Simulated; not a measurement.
# What HF and r²SCAN cost for C5H7FOSi

C5H7FOSi (SMILES FC([SiH3])c1ccoc1) has 15 atoms, and is taken here as neutral and with spin multiplicity 1. A run at the r²SCAN-D4/def2-SVP level (151 basis functions) took 2.4 s, on 4 threads of an Arm Neoverse V1. Every run below took under ten seconds.

Neighbour distances include: Si–C 1.93 Å, C–F 1.39 Å, C–O 1.34 to 1.35 Å, C–C 1.36 to 1.48 Å. Single points, run with an electronic-structure code. Hardware for each run: 4 threads of an Arm Neoverse V1.

| Method | Basis | Energy (hartree) | Wall time | Notes |
| --- | --- | --- | --- | --- |
| r²SCAN-D4 | def2-SVP (151 functions) | −658.66885 | 2.4 s | no search from other starts |
| HF | STO-3G (51 functions) | −648.55472 | 0.22 s |  |

No ratio is drawn from the two times, since the runs differ in settings.

The r²SCAN-D4/def2-SVP run was launched with `dft run input.yaml --threads 4 --pin off --max-ram 7830MiB --events-out events.jsonl --progress --plain --runs-dir runs`.

Times are wall-clock times, each measured once on a shared host, where other jobs can slow it. The program was a development build of December 2026, and later builds may differ in speed. Unless noted, its times include a search for a lower state from other starts. Results belong to these settings; their convergence is not shown here.
